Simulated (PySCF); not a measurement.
# Timings for C5H7Br: B97-2 and PBE0

C5H7Br (SMILES BrC=C1CCC1) has 13 atoms, and is taken here as neutral and with spin multiplicity 1. An NMR calculation at the PBE0/pcSseg-1 level (161 basis functions) took 40 s in PySCF, on 1 thread of an Arm Neoverse N1. Every run below took under a minute.

Neighbour distances: C–Br 1.90 Å, C–C 1.32 to 1.54 Å, C–H 1.08 to 1.09 Å. NMR calculations, run with PySCF 2.14.0 (with in-house routines). Settings: density fitting. Each run used 1 thread of an Arm Neoverse N1.
- B97-2 (pcseg-1, 132 functions): 20 s; mean C shielding 124.8 ppm, mean H shielding 28.88 ppm, HOMO–LUMO gap 6.45 eV
- PBE0 (pcSseg-1, 161 functions; also field gradients and fields on a grid): 40 s; mean C shielding 116.6 ppm, mean H shielding 28.62 ppm, HOMO–LUMO gap 6.75 eV

No ratio is drawn from the two times, since the runs differ in settings.

Each time is the wall time of a single run on a shared host, where other jobs can slow it. Results belong to these settings; their convergence is not shown here.
